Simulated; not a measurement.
# How long does CCSD(T) take for CH8N2SSi?

CH8N2SSi (SMILES NC(N)([SiH3])S) has 13 atoms, and is taken here as neutral and with spin multiplicity 1. A run at the CCSD(T)/def2-TZVPP level (289 basis functions) finished in 5.2 min, on 4 threads of an Arm Neoverse V1. Every run below took under ten minutes.

Neighbour distances include: C–S 1.91 Å, Si–C 1.90 Å, C–N 1.43 Å, S–H 1.34 Å. Single points, run with an electronic-structure code. Each run used 4 threads of an Arm Neoverse V1.

| Method | Basis | Energy (hartree) | Correlation energy (hartree) | HOMO–LUMO gap (eV) | Dipole (D) | Wall time | Notes |
| --- | --- | --- | --- | --- | --- | --- | --- |
| PBE-D4 | def2-TZVPP (289 functions) | −839.67498 | – | 4.42 | 1.03 | 3.5 s | also forces |
| r²SCAN-D4 | def2-TZVPP (289 functions) | −840.03792 | – | 5.02 | 1.02 | 7.0 s | also forces |
| B3LYP-D4 | def2-TZVPP (289 functions) | −840.23800 | – | 6.09 | 1.00 | 7.0 s | also forces |
| PBE0-D4 | def2-TZVPP (289 functions) | −839.74723 | – | 6.58 | – | 4.3 s |  |
| ωB97X-V | def2-TZVPP (289 functions) | −840.02421 | – | 10.99 | – | 11 s |  |
| B2PLYP | def2-TZVPP (289 functions) | −839.79841 | – | – | – | 8.0 s | 13 frozen orbitals |
| MP2 | def2-QZVPP (551 functions) | −838.95533 | −0.97960 | – | – | 44 s | 13 frozen orbitals |
| CCSD(T) | def2-TZVPP (289 functions) | −838.95614 | −1.00816 | – | – | 5.2 min | 13 frozen orbitals |

On like hardware and at like settings, r²SCAN-D4/def2-TZVPP took about 2.0 times as long as PBE-D4/def2-TZVPP, and B3LYP-D4/def2-TZVPP about 2.0 times. No ratio to PBE-D4/def2-TZVPP is drawn for the other higher levels, since the runs differ in settings.

The CCSD(T)/def2-TZVPP run was launched with `dft run in.yaml --threads 4 --pin off --events-out ev --progress --plain --max-ram 10444MiB`.

Times are wall-clock times, each measured once on a host shared with other jobs, which makes it rough. The times of the program are those of a development build of December 2026. Unless noted, its times include a search for a lower state from other starts. Results belong to these settings; their convergence is not shown here.
